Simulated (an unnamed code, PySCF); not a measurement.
# The cost of calculations on Ge2SiNH9

Ge2SiNH9 (SMILES [NH2][GeH2][GeH2][SiH3]) has 13 atoms, and is taken here as neutral and with spin multiplicity 1. A run at the CCSD(T)/def2-SVP level (141 basis functions) finished in 13 s in the unnamed code, on 4 threads of an Intel Xeon Platinum 8375C (Ice Lake).

Neighbour distances include: Ge–Ge 2.42 Å, Ge–Si 2.38 Å, Ge–N 1.85 Å, Ge–H 1.54 to 1.55 Å. Single points, computed with the unnamed code. Each one ran with 4 threads of an Intel Xeon Platinum 8375C (Ice Lake).

| Method | Basis | Energy (hartree) | Correlation energy (hartree) | Wall time | Notes |
| --- | --- | --- | --- | --- | --- |
| MP2 | def2-TZVPP (295 functions) | −4500.27919 | −0.87440 | 5.1 s | 24 frozen orbitals |
| CCSD(T) | def2-SVP (141 functions) | −4499.52036 | −0.81717 | 13 s | 24 frozen orbitals |

No cost ratio is given, since the runs differ in settings.

Another geometry was used too. Neighbour distances include: Ge–Ge 2.39 Å, Ge–Si 2.35 Å, Ge–N 1.83 Å, Ge–H 1.51 to 1.53 Å. TDDFT calculation with polarisability, computed with PySCF 2.14.0 (with in-house routines). Settings: def2-SVPD (192 functions); density fitting; PBE0 (6 singlets and 2 triplets). Result: lowest singlet excitation 5.44 eV, HOMO–LUMO gap 6.68 eV.

Another geometry was used too. Neighbour distances include: Ge–Ge 2.39 Å, Ge–Si 2.35 Å, Ge–N 1.82 Å, Ge–H 1.51 to 1.53 Å. Single point, run with the unnamed code. Settings: def2-SVP (141 functions); no search from other starts. r²SCAN-D4 took 1.2 s on 4 threads of an Intel Xeon Platinum 8375C (Ice Lake). Result: energy −4502.94057 hartree.

The CCSD(T)/def2-SVP run was launched with `dft run input.yaml --threads 4 --pin off --max-ram 7830MiB --events-out events.jsonl --progress --plain --runs-dir runs`.

Each time is the wall time of a single run on a shared host, where other jobs can slow it. The unnamed code was a development build of December 2026, and later builds may differ in speed. Unless noted, its times include a search for a lower state from other starts. The results hold for the settings shown, and need not be converged.
